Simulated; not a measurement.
What PBE and full CI cost for MgGeH

MgGeH has 3 atoms, and is taken here with a charge of +1 and with spin multiplicity 5, which need not be its ground state. A run at the full CI/cc-pVDZ level (50 basis functions) finished in 1.8 min, on 1 thread of an AMD EPYC 7R13 (Zen 3). Every run below took under five minutes.

Neighbour distances: Mg–Ge 2.49 Å, Ge–H 1.55 Å. Single points, run with an electronic-structure code.

Method    Basis                   Energy (hartree)  Correlation energy (hartree)  Wall time  Hardware                                            Notes
PBE       cc-pVDZ (50 functions)  −2276.75708       –                             1.4 s      1 thread, AMD EPYC 7R13 (Zen 3)                     unrestricted
r²SCAN    cc-pVDZ (50 functions)  −2277.16546       –                             3.5 s      1 thread, AMD EPYC 7R13 (Zen 3)                     unrestricted; also forces
HF        cc-pVDZ (50 functions)  −2275.14957       –                             0.82 s     1 thread, AMD EPYC 7R13 (Zen 3)                     unrestricted
B3LYP     cc-pVDZ (50 functions)  −2277.25739       –                             2.2 s      1 thread, AMD EPYC 7R13 (Zen 3)                     unrestricted
HSE06     cc-pVDZ (50 functions)  −2276.82758       –                             2.6 s      1 thread, AMD EPYC 7R13 (Zen 3)                     unrestricted
PBE0      cc-pVDZ (50 functions)  −2276.83167       –                             2.9 s      1 thread, AMD EPYC 7R13 (Zen 3)                     unrestricted; also forces
B2PLYP    cc-pVDZ (50 functions)  −2276.66247       –                             1.9 s      1 thread, AMD EPYC 7R13 (Zen 3)                     19 frozen orbitals; unrestricted
MP2       6-31G (44 functions)    −2274.84080       −0.02851                      1.1 s      1 thread, Arm Neoverse V2                           19 frozen orbitals; restricted open-shell; also forces
RPA@PBE   cc-pVDZ (50 functions)  −2275.27641       −0.15068                      2.1 s      1 thread, AMD EPYC 7R13 (Zen 3)                     19 frozen orbitals; unrestricted
CCSD(T)   cc-pVDZ (50 functions)  −2275.22488       −0.07532                      3.1 s      1 thread, AMD EPYC 7R13 (Zen 3)                     19 frozen orbitals; unrestricted; also forces
CCSDT     6-31G (44 functions)    −2274.85606       −0.04183                      1.4 s      1 thread, Arm Neoverse V2                           19 frozen orbitals; unrestricted; no search from other starts
CCSDT(Q)  cc-pVDZ (50 functions)  −2275.22565       −0.07608                      4.2 s      1 thread, AMD EPYC 7R13 (Zen 3)                     19 frozen orbitals; unrestricted
CCSDTQ    cc-pVDZ (50 functions)  −2275.22566       −0.07609                      12 s       1 × NVIDIA H100 + 2 threads, AMD EPYC 7R13 (Zen 3)  19 frozen orbitals; unrestricted
full CI   cc-pVDZ (50 functions)  −2275.22491       –                             1.8 min    1 thread, AMD EPYC 7R13 (Zen 3)                     19 frozen orbitals; restricted open-shell

No ratio to PBE/cc-pVDZ is drawn for the higher levels, because of different hardware or settings or searches for a lower state. CCSDTQ/cc-pVDZ lies 0.78 millihartree below CCSD(T)/cc-pVDZ. A busy host probably lengthened the run of CCSDTQ/cc-pVDZ.

The full CI/cc-pVDZ run was launched with:
    dft run in.yaml --threads 1 --pin off --events-out ev --progress --plain --max-ram 4096MiB --backend cpu

Times are wall-clock times, each measured once on a host shared with other jobs, which makes it rough. Other jobs may have used the GPU too. The times of the program are those of a development build of December 2026. Unless noted, its times include a search for a lower state from other starts. The results hold for the settings shown, and need not be converged.
